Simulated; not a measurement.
# The cost of calculations on KF2

KF2 has 3 atoms, and is taken here with a charge of +1 and with spin multiplicity 3, which need not be its ground state. A run at the PBE0-D4/def2-TZVP level (95 basis functions) needed 17 s, on 4 threads of an Arm Neoverse V1.

Neighbour distances: K–F 2.29 Å. Single points, computed with an electronic-structure code. Settings: def2-TZVP (95 functions); unrestricted; no search from other starts. Each one ran with 4 threads of an Arm Neoverse V1.

| Method | Energy (hartree) | Wall time | Notes |
| --- | --- | --- | --- |
| PBE-D4 | −798.84966 | 16 s | started from an earlier run |
| r²SCAN-D4 | −799.15211 | 17 s | started from an earlier run |
| PBE0-D4 | −798.91277 | 17 s |  |

No ratio to PBE-D4 is drawn for r²SCAN-D4 or PBE0-D4, because of different settings or a start from an earlier run.

The PBE0-D4 run was launched with `dft run in.yaml --threads 4 --pin off --events-out ev --progress --plain --max-ram 3916MiB`.

Each time is the wall time of a single run on a host shared with other jobs, which makes it rough. The times of the program are those of a development build of December 2026. The results hold for the settings shown, and need not be converged.
